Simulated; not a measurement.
# What LDA and CCSD(T) cost for C3H10Ga2

C3H10Ga2 (SMILES [CH3][GaH][CH2][GaH][CH3]) has 15 atoms, and is taken here as neutral and with spin multiplicity 1. A run at the CCSD(T)/def2-SVP level (156 basis functions) finished in 25 s, on 4 threads of an Intel Xeon Platinum 8488C (Sapphire Rapids).

Neighbour distances: Ga–C 1.96 to 1.97 Å, Ga–H 1.58 Å, C–H 1.09 to 1.10 Å. Single points, computed with an electronic-structure code. Hardware for each run: 4 threads of an Intel Xeon Platinum 8488C (Sapphire Rapids).

| Method | Basis | Energy (hartree) | Correlation energy (hartree) | HOMO–LUMO gap (eV) | Dipole (D) | Wall time | Notes |
| --- | --- | --- | --- | --- | --- | --- | --- |
| LDA | def2-TZVPP (329 functions) | −3962.85896 | – | 3.88 | – | 2.1 s |  |
| revPBE-D4 | def2-TZVPP (329 functions) | −3969.79566 | – | 4.04 | – | 2.9 s |  |
| B97M-V | def2-TZVPP (329 functions) | −3969.35245 | – | 4.29 | – | 12 s |  |
| r²SCAN-D4 | def2-TZVPP (329 functions) | −3969.98920 | – | 4.43 | 1.15 | 6.0 s | also forces |
| BHLYP-D4 | def2-TZVPP (329 functions) | −3969.96639 | – | 7.61 | – | 5.5 s |  |
| HSE06-D4 | def2-TZVPP (329 functions) | −3969.42492 | – | 5.11 | – | 6.0 s |  |
| PBE0-D4 | def2-TZVPP (329 functions) | −3969.43489 | – | 5.87 | – | 6.5 s |  |
| PBE-QIDH | def2-TZVPP (329 functions) | −3968.73828 | – | – | – | 10 s | 21 frozen orbitals |
| MP2 | def2-TZVPP (329 functions) | −3966.96384 | −1.00668 | – | – | 7.5 s | 21 frozen orbitals |
| RPA@PBE | def2-TZVPP (329 functions) | −3967.52238 | −1.65044 | – | – | 13 s | 21 frozen orbitals |
| CCSD(T) | def2-SVP (156 functions) | −3966.26858 | −0.93985 | – | – | 25 s | 21 frozen orbitals |

With matching settings and hardware, PBE-QIDH/def2-TZVPP took about 4.7 times as long as LDA/def2-TZVPP, MP2/def2-TZVPP about 3.6 times and RPA@PBE/def2-TZVPP about 5.9 times. No ratio to LDA/def2-TZVPP is drawn for r²SCAN-D4/def2-TZVPP or CCSD(T)/def2-SVP, since the runs differ in settings.

The CCSD(T)/def2-SVP run was launched with `dft run in.yaml --threads 4 --pin off --events-out ev --progress --plain --max-ram 10444MiB`.

Times are wall-clock times, each measured once on a host shared with other jobs, which makes it rough. The program was a development build of December 2026, and later builds may differ in speed. Unless noted, its times include a search for a lower state from other starts. The results hold for the settings shown, and need not be converged.
